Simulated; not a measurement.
# Timings for Ni6AlSi: PBE and r²SCAN

The system is a crystal of composition Ni6AlSi. A run at the r²SCAN level (8 atoms, 10×10×6 k mesh) finished in 2.3 min, on 2 threads of an Arm Neoverse N1. Every run below took under five minutes.

Cell: 8 atoms, space group P4/mmm, edges of 3.497, 3.497 and 6.981 Å, angles of 90°, 10.67 Å³ per atom. Single points with forces and stress, computed with an electronic-structure code. Settings: no spin polarisation.

| Method | Basis | k mesh | Gap (eV) | Pressure (GPa) | Largest force (eV/Å) | Wall time | Hardware | Notes |
| --- | --- | --- | --- | --- | --- | --- | --- | --- |
| PBE | PAW, 420 eV | 6×6×4 | none | 7.5 | 0.014 | 10 s | 1 thread, Intel Xeon Platinum 8259CL (Cascade Lake) |  |
| r²SCAN | PAW, 500 eV | 10×10×6 | none | −0.3 | 0.029 | 2.3 min | 2 threads, Arm Neoverse N1 | also Bader charges and fields on a grid |

No ratio is drawn from the two times, since the runs differ in hardware and settings.

The r²SCAN run was launched with `dft run input.yaml --threads 2 --pin off --max-ram 4096MiB --backend cpu --events-out ev --progress --plain --runs-dir out`.

Times are wall-clock times, each measured once on a host shared with other jobs, which makes it rough. The times of the program are those of a development build of December 2026. The results hold for the settings shown, and need not be converged.
